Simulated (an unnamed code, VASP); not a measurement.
# Timings for ZrH5: r²SCAN

The system is a crystal of composition ZrH5. A run at the r²SCAN level (6 atoms, 10×10×8 k mesh) took 52 s in the unnamed code, on 1 thread of an Intel Xeon at 2.5 GHz (Skylake/Cascade Lake).

Starting cell: 6 atoms, space group Cm, edges of 3.340, 3.340 and 4.103 Å, angles of 90.3°, 90.3° and 117.4°, 6.78 Å³ per atom. Relaxation of cell and atoms, computed with VASP 6.6.1. Settings: plane waves to 600 eV with PAW (H, Zr_sv); a 10×10×8 k mesh; no spin polarisation; PBE. Result: relaxed volume 6.75 Å³/atom, no gap.

Another cell: 6 atoms, edges of 3.314, 3.314 and 4.132 Å, angles of 90.2°, 90.2° and 117.1°, 6.73 Å³ per atom. Single point with forces and stress, computed with the unnamed code. Settings: plane waves to 500 eV with PAW; a 10×10×8 k mesh; no spin polarisation. r²SCAN took 52 s on 1 thread of an Intel Xeon at 2.5 GHz (Skylake/Cascade Lake). Result: no gap, pressure −1.0 GPa, largest force 0.142 eV/Å.

The r²SCAN run was launched with `dft run input.yaml --threads 1 --pin off --max-ram 2560MiB --backend cpu --events-out ev --progress --plain --runs-dir out`.

Each time is the wall time of a single run on a shared host, where other jobs can slow it. The times of the unnamed code are those of a development build of December 2026. The results hold for the settings shown, and need not be converged.
